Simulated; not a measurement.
# Timings for Mg12Te12: PBE and HSE06

The system is a slab of composition Mg12Te12. A run at the HSE06 level (24 atoms, 4×4×1 k mesh) needed 17 min, on 6 threads of an Intel Xeon 6975P-C (Granite Rapids).

Cell: 24 atoms, edges of 7.497, 7.984 and 25.524 Å, angles of 90°. Single points with fields on a grid, run with an electronic-structure code. Settings: plane waves to 420 eV with PAW (an earlier set); no spin polarisation. Each one ran with 6 threads of an Intel Xeon 6975P-C (Granite Rapids).

| Method | k mesh | Gap (eV) | Wall time | Notes |
| --- | --- | --- | --- | --- |
| PBE | 6×6×1 | 2.57 | 56 s | also forces |
| HSE06 | 4×4×1 | 3.39 | 17 min |  |

No cost ratio is given, since the runs differ in settings.

The HSE06 run was launched with `dft run input.yaml --threads 6 --pin off --max-ram 17408MiB --backend cpu --events-out ev --progress --plain --runs-dir out`.

Times are wall-clock times, each measured once on a shared host, where other jobs can slow it. The times of the program are those of a development build of December 2026. Gaps lie between the cell's highest filled and lowest empty level on the k mesh. The results hold for the settings shown, and need not be converged.
